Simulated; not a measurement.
Timings for CH6S2SeSi: HF and r²SCAN

CH6S2SeSi (SMILES CS[Se][SiH2]S) has 11 atoms, and is taken here as neutral and with spin multiplicity 1. A run at the r²SCAN-D4/def2-SVP level (130 basis functions) finished in 2.9 s, on 2 threads of an Arm Neoverse V2. Every run below took under ten seconds.

Neighbour distances include: Se–S 2.18 Å, Si–Se 2.33 Å, Si–S 2.14 Å, C–S 1.83 Å. Single points, run with an electronic-structure code. Each one ran with 2 threads of an Arm Neoverse V2.

Method     Basis                     Energy (hartree)  Wall time  Notes
r²SCAN-D4  def2-SVP (130 functions)  −3528.43046       2.9 s      no search from other starts
HF         STO-3G (56 functions)     −3486.47641       0.34 s

No ratio is drawn from the two times, since the runs differ in settings.

The r²SCAN-D4/def2-SVP run was launched with:
    dft run input.yaml --threads 2 --pin off --max-ram 4350MiB --events-out events.jsonl --progress --plain --runs-dir runs

Times are wall-clock times, each measured once on a host shared with other jobs, which makes it rough. The program was a development build of December 2026, and later builds may differ in speed. Unless noted, its times include a search for a lower state from other starts. The results hold for the settings shown, and need not be converged.
